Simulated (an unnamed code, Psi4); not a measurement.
# How long does RPA@PBE take for CdClF?

CdClF has 3 atoms, and is taken here with a charge of +1 and with spin multiplicity 2. A run at the RPA@PBE/def2-QZVPPD level (233 basis functions) finished in 6.3 min in the unnamed code, on 2 threads of an Intel Xeon Platinum 8488C (Sapphire Rapids).

Neighbour distances: Cd–Cl 2.25 Å, Cd–F 1.93 Å. Single points, computed with Psi4 1.11. Settings: unrestricted; core potential.

| Method | Basis | Energy (hartree) | Correlation energy (hartree) | Hardware | Notes |
| --- | --- | --- | --- | --- | --- |
| HF | def2-SVP (63 functions) | −725.21344 | – | 1 thread, Intel Xeon 6975P-C (Granite Rapids) | also forces |
| MP2 | def2-SVP (63 functions) | −725.86688 | −0.65344 | 1 thread, Intel Xeon 6975P-C (Granite Rapids) | 6 frozen orbitals |
| CCSD | def2-SVP (63 functions) | −725.87090 | −0.65746 | 1 thread, Intel Xeon 6975P-C (Granite Rapids) | 6 frozen orbitals |
| CCSD(T) | LANL2DZ (37 functions) | −160.63080 | −0.23798 | 1 thread, Intel Xeon Platinum 8581C (Emerald Rapids) | no frozen orbitals; Cartesian functions |

No ratio to HF/def2-SVP is drawn for MP2/def2-SVP, CCSD/def2-SVP or CCSD(T)/LANL2DZ, since the runs differ in hardware or settings. MP2/def2-SVP gives 99 % of the correlation energy of CCSD/def2-SVP.

The geometry is the same as above. Single point, run with the unnamed code. Settings: def2-QZVPPD (233 functions); unrestricted; core potential. RPA@PBE (6 frozen orbitals) took 6.3 min on 2 threads of an Intel Xeon Platinum 8488C (Sapphire Rapids). Result: energy −727.30716 hartree, correlation energy −1.85076 hartree.

The RPA@PBE/def2-QZVPPD run was launched with `dft run input.yaml --threads 2 --pin off --max-ram 5400MiB --backend cpu --events-out ev --progress --plain --runs-dir out`.

Each time is the wall time of a single run on a shared host, where other jobs can slow it. The unnamed code was a development build of December 2026, and later builds may differ in speed. Unless noted, its times include a search for a lower state from other starts. The results hold for the settings shown, and need not be converged.
